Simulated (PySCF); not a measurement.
# What CAM-B3LYP and PBE0 cost for C4H7NS

C4H7NS (SMILES C=NC(=C)SC) has 13 atoms, and is taken here as neutral and with spin multiplicity 1. An NMR calculation at the PBE0/pcSseg-1 level (144 basis functions) needed 16 s in PySCF, on 1 thread of an Arm Neoverse V2. Every run below took under a minute.

Neighbour distances: C–S 1.76 to 1.78 Å, C–N 1.28 to 1.39 Å, C–C 1.33 Å, C–H 1.06 to 1.14 Å. TDDFT calculation with polarisability and fields on a grid, run with PySCF 2.14.0 (with in-house routines). Settings: def2-SVPD (183 functions); density fitting. CAM-B3LYP (5 singlets and 2 triplets) took 22 s on 1 thread of an Arm Neoverse V2. Result: lowest singlet excitation 4.13 eV, HOMO–LUMO gap 7.36 eV.

The geometry is the same as above. NMR calculation with field gradients and fields on a grid, computed with PySCF 2.14.0 (with in-house routines). Settings: pcSseg-1 (144 functions); density fitting. PBE0 took 16 s on 1 thread of an Arm Neoverse V2. Result: mean C shielding 72.5 ppm, mean H shielding 26.31 ppm, HOMO–LUMO gap 5.12 eV.

Each time is the wall time of a single run on a host shared with other jobs, which makes it rough. The results hold for the settings shown, and need not be converged.
